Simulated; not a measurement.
# How long does CCSD(T) take for CHBN?

CHBN has 4 atoms, and is taken here as neutral and with spin multiplicity 2. A run at the CCSD(T)/def2-TZVPP level (107 basis functions) finished in 39 s, on 2 threads of an Arm Neoverse V1. Every run below took under five minutes.

Neighbour distances: B–N 1.24 Å, B–C 1.52 Å, N–H 0.99 Å. Single points, computed with an electronic-structure code. Settings: def2-TZVPP (107 functions); unrestricted. Hardware for each run: 2 threads of an Arm Neoverse V1.

| Method | Energy (hartree) | Correlation energy (hartree) | Wall time | Notes |
| --- | --- | --- | --- | --- |
| PBE-D4 | −118.00109 | – | 76 s |  |
| r²SCAN-D4 | −118.08639 | – | 2.3 min |  |
| B3LYP-D4 | −118.16722 | – | 45 s |  |
| PBE0-D4 | −118.00468 | – | 62 s |  |
| ωB97M-V | −118.11316 | – | 55 s |  |
| CCSD(T) | −117.89392 | −0.42106 | 39 s | 3 frozen orbitals |

No ratio to PBE-D4 is drawn for the higher levels, because of different settings or searches for a lower state. ⟨S²⟩ of the unrestricted determinant reaches 1.34, against 0.75 for a pure spin state. The T1 diagnostic reaches 0.073, so coupled cluster is less dependable here than usual.

The CCSD(T) run was launched with `dft run in.yaml --threads 2 --pin off --events-out ev --progress --plain --max-ram 4352MiB`.

Each time is the wall time of a single run on a host shared with other jobs, which makes it rough. The times of the program are those of a development build of December 2026. Unless noted, its times include a search for a lower state from other starts. The results hold for the settings shown, and need not be converged.
